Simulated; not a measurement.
# How long does PBE0 take for BGeAsH6O?

BGeAsH6O (SMILES B[O][GeH2][AsH2]) has 10 atoms, and is taken here as neutral and with spin multiplicity 3, which need not be its ground state. A run at the PBE0/def2-TZVPD level (239 basis functions) took 89 s, on 2 threads of an AMD EPYC (Zen 3). Every run below took under five minutes.

Neighbour distances include: Ge–As 2.42 Å, Ge–O 1.81 Å, B–O 1.34 Å, As–H 1.52 to 1.53 Å. Single point, computed with an electronic-structure code. Settings: def2-TZVPD (239 functions); unrestricted. PBE0 took 89 s on 2 threads of an AMD EPYC (Zen 3). Result: energy −4415.80939 hartree.

Another geometry was used too. Neighbour distances include: Ge–As 2.40 Å, Ge–O 1.79 Å, B–O 1.32 Å, As–H 1.50 Å. Single point, computed with an electronic-structure code. Settings: def2-SVP (122 functions); unrestricted; no search from other starts. r²SCAN-D4 took 16 s on 2 threads of an AMD EPYC (Zen 3). Result: energy −4415.73606 hartree.

The PBE0/def2-TZVPD run was launched with `dft run input.yaml --threads 2 --pin off --max-ram 4350MiB --events-out events.jsonl --progress --plain --runs-dir runs`.

Times are wall-clock times, each measured once on a shared host, where other jobs can slow it. The times of the program are those of a development build of December 2026. Unless noted, its times include a search for a lower state from other starts. The results hold for the settings shown, and need not be converged.
